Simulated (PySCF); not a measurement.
# What PBE and CCSD(T) cost for TiNH3F4

TiNH3F4 has 9 atoms, and is taken here as neutral and with spin multiplicity 1. A run at the CCSD(T)/def2-SVP level (116 basis functions) finished in 2.6 min in PySCF, on 2 threads of an Intel Xeon Platinum 8488C (Sapphire Rapids). Every run below took under five minutes.

Neighbour distances: Ti–F 1.76 to 1.77 Å, Ti–N 2.31 Å, N–H 1.01 Å. Single points, run with PySCF 2.14.0. Settings: density fitting. Each run used 2 threads of an Intel Xeon Platinum 8488C (Sapphire Rapids).

| Method | Basis | Energy (hartree) | Correlation energy (hartree) | HOMO–LUMO gap (eV) | Dipole (D) | Wall time | Notes |
| --- | --- | --- | --- | --- | --- | --- | --- |
| PBE-D4 | def2-TZVPP (261 functions) | −1305.29788 | – | 5.09 | 5.12 | 36 s |  |
| SVWN5 | def2-TZVPP (261 functions) | −1300.95686 | – | 4.96 | 5.22 | 20 s |  |
| r²SCAN-D4 | def2-TZVPP (261 functions) | −1305.73615 | – | 5.53 | 5.23 | 58 s |  |
| B3LYP-D4 | def2-TZVPP (261 functions) | −1305.97016 | – | 7.18 | 5.29 | 26 s |  |
| PBE0-D4 | def2-TZVPP (261 functions) | −1305.29103 | – | 7.80 | 5.33 | 26 s |  |
| ωB97M-V | def2-TZVPP (261 functions) | −1305.75287 | – | 12.53 | 5.31 | 1.9 min |  |
| B2PLYP | def2-TZVPP (261 functions) | −1305.52680 | – | – | – | 26 s | 10 frozen orbitals |
| MP2 | def2-TZVPP (261 functions) | −1304.54293 | −1.66767 | – | – | 7.2 s | 10 frozen orbitals |
| CCSD(T) | def2-SVP (116 functions) | −1303.46662 | −1.30174 | – | – | 2.6 min | 10 frozen orbitals |

With matching settings and hardware, r²SCAN-D4/def2-TZVPP took about 1.6 times as long as PBE-D4/def2-TZVPP, and MP2/def2-TZVPP about 0.20 times. A ratio under one can come from fewer iterations or a quieter host. No ratio to PBE-D4/def2-TZVPP is drawn for the other higher levels, because of different settings or possibly different loads on the hosts.

The CCSD(T)/def2-SVP run was launched with `python input.py`.

Times are wall-clock times, each measured once on a host shared with other jobs, which makes it rough. Results belong to these settings; their convergence is not shown here.
